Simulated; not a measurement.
# What B3LYP and PBE-QIDH cost for C10H22N2OSiTi

C10H22N2OSiTi has 37 atoms, and is taken here with a charge of −1 and with spin multiplicity 2. A run at the PBE-QIDH/6-31G* level (278 basis functions) needed 13 s, on one NVIDIA H100 GPU and 11 threads of an AMD EPYC 7R13 (Zen 3). Every run below took under a minute.

Neighbour distances include: Ti–O 1.83 Å, Ti–N 1.90 to 1.91 Å, Ti–C 2.36 to 2.90 Å, Si–C 1.86 Å. Single points, run with an electronic-structure code.

| Method | Basis | Energy (hartree) | Wall time | Hardware | Notes |
| --- | --- | --- | --- | --- | --- |
| B3LYP-D4 | 6-31G (201 functions) | −1717.91100 | 22 s | 11 threads, AMD EPYC 7R13 (Zen 3) | restricted open-shell; density fitting |
| PBE-QIDH | 6-31G* (278 functions) | −1716.45899 | 13 s | 1 × NVIDIA H100 + 11 threads, AMD EPYC 7R13 (Zen 3) | 23 frozen orbitals; unrestricted |

No ratio is drawn from the two times, since the runs differ in hardware and settings.

The PBE-QIDH/6-31G* run was launched with `dft run in.yaml --threads 11 --pin off --events-out ev --progress --plain --max-ram 110592MiB --backend cuda --devices 0, --max-vram 75GiB`.

Each time is the wall time of a single run on a host shared with other jobs, which makes it rough. The program was a development build of December 2026, and later builds may differ in speed. Unless noted, its times include a search for a lower state from other starts. The results hold for the settings shown, and need not be converged.
